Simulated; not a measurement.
# How long does r²SCAN take for Mg3Mn?

The system is a crystal of composition Mg3Mn. A relaxation of cell and atoms at the r²SCAN level (4 atoms, 16×10×10 k mesh) took 20 min, on 1 thread of a virtual AMD Turin (Zen 5).

Starting cell: 4 atoms, space group Pmm2, edges of 3.095, 4.900 and 5.301 Å, angles of 90°, 20.10 Å³ per atom. Relaxations of cell and atoms, computed with an electronic-structure code. Further output: populations. Settings: a 16×10×10 k mesh; spin-polarised.

| Method | Basis | Relaxed volume (Å³/atom) | Gap (eV) | Net moment (μB) | Wall time | Hardware |
| --- | --- | --- | --- | --- | --- | --- |
| PBE | PAW, 420 eV | 20.08 | none | 3.76 | 13 min | 1 thread, Intel Xeon Platinum 8488C (Sapphire Rapids) |
| r²SCAN | PAW, 500 eV | 20.39 | none | 4.12 | 20 min | 1 thread, virtual AMD Turin (Zen 5) |

No ratio is drawn from the two times, since the runs differ in hardware and settings.

The r²SCAN run was launched with `dft run input.yaml --threads 1 --pin off --max-ram 3072MiB --backend cpu --events-out ev --progress --plain --runs-dir out`.

Each time is the wall time of a single run on a shared host, where other jobs can slow it. The program was a development build of December 2026, and later builds may differ in speed. With spin, its times can include a search for a lower state. Some runs may not have reached the lowest state. Results belong to these settings; their convergence is not shown here.
